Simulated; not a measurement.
# ZnB2Si: results and run times by method

ZnB2Si (SMILES B1=[B][Zn][Si]1) has 4 atoms, and is taken here as neutral and with spin multiplicity 1. A run at the r²SCAN-D4/def2-SVP level (77 basis functions) took 4.2 s, on 1 thread of an Intel Xeon at 2.5 GHz (Skylake/Cascade Lake). Every run below took under ten seconds.

Neighbour distances: Zn–Si 2.66 Å, Zn–B 1.93 Å, B–Si 1.84 Å, B–B 1.51 Å. Single points, computed with an electronic-structure code. Each run used 1 thread of an Intel Xeon at 2.5 GHz (Skylake/Cascade Lake).

| Method | Basis | Energy (hartree) | Wall time | Notes |
| --- | --- | --- | --- | --- |
| r²SCAN-D4 | def2-SVP (77 functions) | −2117.91991 | 4.2 s | no search from other starts |
| HF | STO-3G (37 functions) | −2091.42524 | 6.0 s |  |

No ratio is drawn from the two times, since the runs differ in settings.

The r²SCAN-D4/def2-SVP run was launched with `dft run input.yaml --threads 1 --pin off --max-ram 2610MiB --events-out events.jsonl --progress --plain --runs-dir runs`.

Each time is the wall time of a single run on a host shared with other jobs, which makes it rough. The program was a development build of December 2026, and later builds may differ in speed. Unless noted, its times include a search for a lower state from other starts. The results hold for the settings shown, and need not be converged.
